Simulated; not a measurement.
# How long does HSE06 take for CuH?

The system is a crystal of composition CuH. A run at the HSE06 level (2 atoms, 8×8×8 k mesh) finished in 31 s, on 2 threads of an Arm Neoverse V2.

Cell: 2 atoms, space group Fm-3m, edges of 2.723 Å, angles of 60°, 7.14 Å³ per atom. Single points with forces, stress and bands on a path, run with an electronic-structure code. Settings: no spin polarisation. Hardware for each run: 2 threads of an Arm Neoverse V2.

| Method | Basis | k mesh | Gap (eV) | Pressure (GPa) | Wall time | Notes |
| --- | --- | --- | --- | --- | --- | --- |
| PBE | PAW, 420 eV | 12×12×12 | none | 4.4 | 0.72 s |  |
| r²SCAN | PAW, 500 eV | 12×12×12 | none | −0.3 | 1.5 s | also fields on a grid |
| HSE06 | PAW, 420 eV | 8×8×8 | 0.24 | 5.3 | 31 s |  |
| PBE0 | PAW, 420 eV | 8×8×8 | 0.67 | 5.2 | 44 s | also fields on a grid |

No ratio to PBE is drawn for r²SCAN, HSE06 or PBE0, since the runs differ in settings.

The starting cell is the same as above. Relaxation of cell and atoms, computed with an electronic-structure code. Settings: plane waves to 420 eV with PAW; an 8×8×8 k mesh; no spin polarisation. HSE06 took 64 s on 2 threads of an Arm Neoverse V2. Result: relaxed volume 7.43 Å³/atom, gap 0.22 eV.

Starting cell: 2 atoms, space group Fm-3m, edges of 2.751 Å, angles of 60°, 7.36 Å³ per atom. Relaxations of cell and atoms, run with an electronic-structure code. Further output: fields on a grid. Settings: a 10×10×10 k mesh; no spin polarisation. Each run used 2 threads of an Arm Neoverse V2.

| Method | Basis | Relaxed volume (Å³/atom) | Gap (eV) | Wall time |
| --- | --- | --- | --- | --- |
| PBEsol | PAW, 420 eV | 7.00 | 0.04 | 1.9 s |
| r²SCAN | PAW, 500 eV | 7.14 | 0.22 | 4.1 s |

No ratio is drawn from the two times, since the runs differ in settings.

The HSE06 (single point) run was launched with `dft run input.yaml --threads 2 --pin off --max-ram 2211MiB --backend cpu --events-out ev --progress --plain --runs-dir out`.

Each time is the wall time of a single run on a host shared with other jobs, which makes it rough. The times of the program are those of a development build of December 2026. Gaps are read on the k mesh, which can miss the band edges. The results hold for the settings shown, and need not be converged.
